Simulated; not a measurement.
# CH3F2NbO: results and run times by method

CH3F2NbO (SMILES [CH3][Nb](=[O])([F])[F]) has 8 atoms, and is taken here as neutral and with spin multiplicity 3, which need not be its ground state. A run at the PBE-QIDH/x2c-TZVPPall level (245 basis functions) took 60 s, on 4 threads of an Arm Neoverse V2.

Neighbour distances: Nb–F 1.86 Å, Nb–O 1.69 Å, Nb–C 2.14 Å, C–H 1.09 Å. Single point, computed with an electronic-structure code. Settings: def2-TZVPP (222 functions); unrestricted; density fitting; core potential. revPBE0-D3(BJ)-ATM took 8.0 s on 4 threads of an Arm Neoverse V2. Result: energy −371.85350 hartree.

Another geometry was used too. Neighbour distances: Nb–F 1.83 to 1.95 Å, Nb–O 1.32 Å, Nb–C 2.24 Å, C–H 1.08 to 1.11 Å. The geometry need not be a minimum. Single point with forces, run with an electronic-structure code. Settings: x2c-TZVPPall (245 functions); unrestricted. PBE-QIDH (18 frozen orbitals) took 60 s on 4 threads of an Arm Neoverse V2. Result: energy −4133.45487 hartree.

The PBE-QIDH/x2c-TZVPPall run was launched with `dft run in.yaml --threads 4 --pin off --events-out ev --progress --plain --max-ram 10444MiB`.

Each time is the wall time of a single run on a host shared with other jobs, which makes it rough. The program was a development build of December 2026, and later builds may differ in speed. Unless noted, its times include a search for a lower state from other starts. Results belong to these settings; their convergence is not shown here.
